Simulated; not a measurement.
# Timings for C7H10: PBE, CCSD(T) and more

C7H10 has 17 atoms, and is taken here with a charge of +1 and with spin multiplicity 2. A run at the CCSD(T)/def2-TZVPP level (357 basis functions) needed 78 s, on one NVIDIA H100 GPU and 2 threads of an AMD EPYC 7R13 (Zen 3).

Neighbour distances: C–C 1.33 to 1.53 Å, C–H 1.08 to 1.10 Å. Single points, run with an electronic-structure code. Settings: unrestricted. Each one ran with one NVIDIA H100 GPU and 2 threads of an AMD EPYC 7R13 (Zen 3).

| Method | Basis | Energy (hartree) | Correlation energy (hartree) | Wall time | Notes |
| --- | --- | --- | --- | --- | --- |
| PBE-D4 | def2-TZVPP (357 functions) | −272.15975 | – | 6.0 s |  |
| r²SCAN-D4 | def2-TZVPP (357 functions) | −272.35941 | – | 5.0 s |  |
| B3LYP-D4 | def2-TZVPP (357 functions) | −272.55195 | – | 3.2 s |  |
| PBE0-D4 | def2-TZVPP (357 functions) | −272.19703 | – | 3.2 s |  |
| ωB97M-V | def2-TZVPP (357 functions) | −272.38218 | – | 5.5 s |  |
| B2PLYP | def2-TZVPP (357 functions) | −272.26066 | – | 4.2 s | 7 frozen orbitals |
| MP2 | def2-QZVPP (699 functions) | −271.86424 | −1.15253 | 8.6 s | 7 frozen orbitals |
| CCSD(T) | def2-TZVPP (357 functions) | −271.90169 | −1.20185 | 78 s | 7 frozen orbitals |

No ratio to PBE-D4/def2-TZVPP is drawn for the higher levels, because of different settings or searches for a lower state. ⟨S²⟩ of the unrestricted determinant reaches 0.93, against 0.75 for a pure spin state.

The CCSD(T)/def2-TZVPP run was launched with `dft run in.yaml --threads 2 --pin off --events-out ev --progress --plain --max-ram 22528MiB --backend cuda --devices 0, --max-vram 18GiB`.

Times are wall-clock times, each measured once on a host shared with other jobs, which makes it rough. Other jobs may have used the GPU too. The program was a development build of December 2026, and later builds may differ in speed. Unless noted, its times include a search for a lower state from other starts. Results belong to these settings; their convergence is not shown here.
